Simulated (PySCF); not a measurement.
# What ωB97X and PBE0 cost for CH7BO2P

CH7BO2P (SMILES COB(O)[PH3+]) has 12 atoms, and is taken here with a charge of +1 and with spin multiplicity 1. An NMR calculation at the PBE0/pcSseg-1 level (127 basis functions) finished in 13 s in PySCF, on 1 thread of an Intel Xeon Platinum 8259CL (Cascade Lake).

Neighbour distances include: B–P 1.99 Å, C–O 1.43 Å, B–O 1.32 to 1.33 Å, P–H 1.41 Å. NMR calculation, computed with PySCF 2.14.0 (with in-house routines). Settings: pcSseg-1 (127 functions); density fitting. PBE0 took 13 s on 1 thread of an Intel Xeon Platinum 8259CL (Cascade Lake). Result: mean C shielding 127.5 ppm, mean H shielding 26.40 ppm, HOMO–LUMO gap 8.22 eV.

The geometry is the same as above. Single point, run with PySCF 2.14.0 (with in-house routines). Settings: def2-TZVP (203 functions); density fitting. ωB97X-D3(BJ) took 16 s on 1 thread of an Intel Xeon Platinum 8259CL (Cascade Lake). Result: energy −558.98938 hartree, HOMO–LUMO gap 12.70 eV.

Times are wall-clock times, each measured once on a shared host, where other jobs can slow it. Results belong to these settings; their convergence is not shown here.
